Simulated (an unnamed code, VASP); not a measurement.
# Timings for As3P: LDA, HSE06 and more

The system is a crystal of composition As3P. A run at the HSE06 level (4 atoms, 8×6×8 k mesh) finished in the unnamed code, on 4 threads of an Intel Xeon at 2.7 GHz.

Starting cell: 4 atoms, space group Cm, edges of 3.453, 4.761 and 5.982 Å, angles of 90°, 106.8° and 90°, 23.54 Å³ per atom. Relaxations of cell and atoms, run with VASP 6.6.1. Settings: a 6×4×6 k mesh; no spin polarisation. Hardware for each run: 1 MPI rank on an AMD EPYC (Zen 5).

| Method | Basis | Relaxed volume (Å³/atom) | Gap (eV) | Wall time |
| --- | --- | --- | --- | --- |
| LDA | PAW (As, P), 500 eV | 19.91 | 0.17 | 5.4 min |
| PBEsol-D3(BJ) | PAW (As, P), 500 eV | 19.10 | 0.09 | 7.1 min |
| r²SCAN+rVV10 | PAW (As, P), 550 eV | 22.50 | 0.07 | 59 min |

No ratio to LDA is drawn for r²SCAN+rVV10, since the runs differ in settings. The time of r²SCAN+rVV10 includes a first relaxation with PBE, which took 12 min.

Another cell: 4 atoms, space group Cm, edges of 3.640, 4.049 and 5.504 Å, angles of 90.4°, 109.3° and 90°, 19.14 Å³ per atom. Single points with forces, stress and bands on a path, run with the unnamed code. Settings: plane waves to 420 eV with PAW; no spin polarisation. Hardware for each run: 4 threads of an Intel Xeon at 2.7 GHz.

| Method | k mesh | Gap (eV) | Pressure (GPa) | Largest force (eV/Å) | Notes |
| --- | --- | --- | --- | --- | --- |
| PBEsol-D3(BJ) | 12×10×12 | none | 0.0 | 0.000 | also DOS and fields on a grid |
| HSE06 | 8×6×8 | none | 4.2 | 0.443 |  |

The HSE06 run was launched with `dft run input.yaml --threads 4 --pin off --max-ram 6144MiB --backend cpu --events-out ev --progress --plain --runs-dir out`.

Times are wall-clock times, each measured once on a shared host, where other jobs can slow it. Gaps are read on the k mesh, which can miss the band edges. Results belong to these settings; their convergence is not shown here.
